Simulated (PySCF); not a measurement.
# What mPW1PW91 and PBE0 cost for C6H13BS

C6H13BS (SMILES CSC1CBCCC1) has 21 atoms, and is taken here as neutral and with spin multiplicity 1. An NMR calculation at the PBE0/pcSseg-1 level (208 basis functions) took 2.3 min in PySCF, on 1 thread of an Intel Xeon at 2.5 GHz.

Neighbour distances include: C–S 1.80 to 1.83 Å, C–C 1.53 Å, B–C 1.56 to 1.57 Å, C–H 1.10 to 1.11 Å. NMR calculations, computed with PySCF 2.14.0 (with in-house routines). Settings: pcSseg-1 (208 functions); density fitting. Each run used 1 thread of an Intel Xeon at 2.5 GHz.

| Method | Mean C shielding (ppm) | Mean H shielding (ppm) | HOMO–LUMO gap (eV) | Wall time | Notes |
| --- | --- | --- | --- | --- | --- |
| PBE0 | 154.1 | 29.10 | 5.36 | 2.3 min | also field gradients and fields on a grid |
| mPW1PW91 | 153.4 | 29.17 | 5.40 | 96 s |  |

No cost ratio is given, since the runs differ in settings.

Each time is the wall time of a single run on a host shared with other jobs, which makes it rough. The results hold for the settings shown, and need not be converged.
